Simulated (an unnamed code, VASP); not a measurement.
# How long does HSE06 take for K8Zn8NF24?

The system is a supercell of composition K8Zn8NF24 with a charge of +1 per cell. A run at the HSE06 level (41 atoms, 1×1×1 shifted k mesh) took 14 s in the unnamed code, on one NVIDIA GB200 GPU and 8 threads of an Arm Neoverse V2.

Cell: 41 atoms, edges of 8.105 Å, angles of 90°, 12.98 Å³ per atom. Single point with forces, populations and analysis of states, run with the unnamed code. Settings: plane waves to 420 eV with PAW; a 1×1×1 shifted k mesh; spin-polarised; symmetry off; total moment held. HSE06 took 14 s on one NVIDIA GB200 GPU and 8 threads of an Arm Neoverse V2. Result: gap 1.92 eV, largest force 1.003 eV/Å, net moment 2.00 μB.

At one k point in this cell, the results of HSE06 may be off. The forces show that the atoms are well away from equilibrium.

Cell: 41 atoms, edges of 8.105 Å, angles of 90°, 12.98 Å³ per atom. Its atoms' positions may differ from those above. Single point with forces, stress and fields on a grid, computed with VASP 6.6.1. Settings: plane waves to 520 eV with PAW (F, K_sv, N, Zn); a 1×1×1 shifted k mesh; no spin polarisation; symmetry off; PBEsol. Result: largest force 0.184 eV/Å.

The HSE06 run was launched with `dft run in.yaml --threads 8 --pin off --max-ram 118750MiB --runs-dir r --events-out ev --progress --plain --backend cuda --devices 0, --max-vram 170GiB`.

Times are wall-clock times, each measured once on a shared host, where other jobs can slow it. Other jobs may have used the GPU too. The unnamed code was a development build of December 2026, and later builds may differ in speed. With spin, its times can include a search for a lower state. Gaps lie between the cell's highest filled and lowest empty level on the k mesh. The 1×1×1 mesh is coarse, and a denser one would cost more. Some runs may not have reached the lowest state. The results hold for the settings shown, and need not be converged.
